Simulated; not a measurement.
# The cost of calculations on AlSiNH2ClF

AlSiNH2ClF (SMILES [F][AlH][N]=[SiH]Cl) has 7 atoms, and is taken here as neutral and with spin multiplicity 1. A run at the r²SCAN-D4/def2-SVP level (92 basis functions) took 4.5 s, on 1 thread of an Intel Xeon at 2.5 GHz (Skylake/Cascade Lake). Every run below took under ten seconds.

Neighbour distances include: Si–Cl 2.01 Å, Al–F 1.65 Å, Si–N 1.61 Å, Al–N 1.78 Å. Single points, run with an electronic-structure code. Each run used 1 thread of an Intel Xeon at 2.5 GHz (Skylake/Cascade Lake).
- r²SCAN-D4 (def2-SVP, 92 functions; no search from other starts): 4.5 s; energy −1147.46098 hartree
- HF (STO-3G, 39 functions): 0.65 s; energy −1132.18111 hartree

No cost ratio is given, since the runs differ in settings.

The r²SCAN-D4/def2-SVP run was launched with `dft run input.yaml --threads 1 --pin off --max-ram 2610MiB --events-out events.jsonl --progress --plain --runs-dir runs`.

Each time is the wall time of a single run on a shared host, where other jobs can slow it. The program was a development build of December 2026, and later builds may differ in speed. Unless noted, its times include a search for a lower state from other starts. Results belong to these settings; their convergence is not shown here.
